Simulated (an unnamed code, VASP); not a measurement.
# How long does PBE0 take for YW2CuO8?

The system is a periodic cell of composition YW2CuO8. A run at the PBE0 level (24 atoms, 4×2×2 k mesh) took 2.0 min in the unnamed code, on 6 threads of an Intel Xeon 6975P-C (Granite Rapids).

Cell: 24 atoms, space group P2/c, edges of 5.022, 5.821 and 10.899 Å, angles of 90°, 113.1° and 90°, 12.21 Å³ per atom. Single points with forces, stress and field gradients, run with VASP 6.6.1. Settings: no spin polarisation.

| Method | Basis | k mesh | Gap (eV) | Pressure (GPa) | Largest force (eV/Å) |
| --- | --- | --- | --- | --- | --- |
| PBE | PAW (Cu, O, W_sv, Y_sv), 520 eV | 4×3×2 | 1.08 | 4.3 | 0.357 |
| r²SCAN | PAW (Cu, O, W_sv, Y_sv), 580 eV | 5×4×2 | 1.10 | −0.7 | 0.102 |

Another cell: 24 atoms, space group P2/c, edges of 4.984, 5.888 and 10.882 Å, angles of 90°, 113.6° and 90°, 12.19 Å³ per atom. Single points with forces, stress, DOS, Bader charges, populations and fields on a grid, run with the unnamed code. Settings: no spin polarisation. Each one ran with 6 threads of an Intel Xeon 6975P-C (Granite Rapids).

| Method | Basis | k mesh | Gap (eV) | Pressure (GPa) | Largest force (eV/Å) | Wall time | Notes |
| --- | --- | --- | --- | --- | --- | --- | --- |
| r²SCAN | PAW (an earlier set), 500 eV | 6×4×2 | 1.13 | 0.0 | 0.008 | 61 s | also bands on a path |
| PBE0 | PAW (an earlier set), 420 eV | 4×2×2 | 2.85 | −1.4 | 0.872 | 2.0 min |  |

No cost ratio is given, since the runs differ in settings.

Starting cell: 24 atoms, space group P2/c, edges of 5.022, 5.821 and 10.899 Å, angles of 90°, 113.1° and 90°, 12.21 Å³ per atom. Relaxation of cell and atoms, computed with the unnamed code. Settings: plane waves to 500 eV with PAW (an earlier set); a 4×4×2 k mesh; no spin polarisation. r²SCAN took 1.7 min on 6 threads of an Intel Xeon 6975P-C (Granite Rapids). Result: relaxed volume 12.19 Å³/atom, gap 1.13 eV.

The PBE0 run was launched with `dft run input.yaml --threads 6 --pin off --max-ram 14336MiB --backend cpu --events-out ev --progress --plain --runs-dir out`.

Each time is the wall time of a single run on a host shared with other jobs, which makes it rough. The times of the unnamed code are those of a development build of December 2026. Gaps are read on the k mesh, which can miss the band edges. The results hold for the settings shown, and need not be converged.
